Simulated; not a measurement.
# ZnSiNH2Cl: results and run times by method

ZnSiNH2Cl has 6 atoms, and is taken here as neutral and with spin multiplicity 3, which need not be its ground state. A run at the r²SCAN-D4/def2-SVP level (91 basis functions) finished in 4.2 s, on 2 threads of an Arm Neoverse V2.

Neighbour distances include: Zn–Cl 2.57 Å, Zn–N 2.09 Å, Si–Cl 2.15 Å, Si–N 1.68 Å. Single points, computed with an electronic-structure code. Settings: unrestricted. Each one ran with 2 threads of an Arm Neoverse V2.
- r²SCAN-D4 (def2-SVP, 91 functions; no search from other starts): 4.2 s; energy −2584.40700 hartree
- HF (STO-3G, 43 functions): 9.6 s; energy −2552.58386 hartree

No ratio is drawn from the two times, since the runs differ in settings. ⟨S²⟩ of the unrestricted determinant reaches 2.97, against 2.00 for a pure spin state.

The r²SCAN-D4/def2-SVP run was launched with `dft run input.yaml --threads 2 --pin off --max-ram 4350MiB --events-out events.jsonl --progress --plain --runs-dir runs`.

Each time is the wall time of a single run on a shared host, where other jobs can slow it. The times of the program are those of a development build of December 2026. Unless noted, its times include a search for a lower state from other starts. The results hold for the settings shown, and need not be converged.
